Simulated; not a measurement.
# The cost of calculations on CHAuO2

CHAuO2 has 5 atoms, and is taken here with a charge of −1 and with spin multiplicity 2. A run at the PBE0-D4/def2-TZVPD level (169 basis functions) took 7.0 s, on 4 threads of an Arm Neoverse V1, building on an earlier run. Every run below took under a minute.

Neighbour distances: Au–O 1.94 Å, Au–C 1.86 Å, C–O 1.15 Å, O–H 0.97 Å. Single points, run with an electronic-structure code. Settings: def2-TZVPD (169 functions); unrestricted; no search from other starts; core potential; started from an earlier run. Hardware for each run: 4 threads of an Arm Neoverse V1.
- PBE-D4: 2.8 s; energy −324.86383 hartree
- r²SCAN-D4: 13 s; energy −324.98207 hartree
- PBE0-D4: 7.0 s; energy −324.79910 hartree

No ratio to PBE-D4 is drawn for r²SCAN-D4 or PBE0-D4, because of a start from an earlier run. The highest filled level lies above zero in at least one run, where the extra charge is then held only by the finite basis.

The PBE0-D4 run was launched with `dft run in.yaml --threads 4 --pin off --events-out ev --progress --plain --max-ram 3916MiB`.

Times are wall-clock times, each measured once on a shared host, where other jobs can slow it. The program was a development build of December 2026, and later builds may differ in speed. The results hold for the settings shown, and need not be converged.
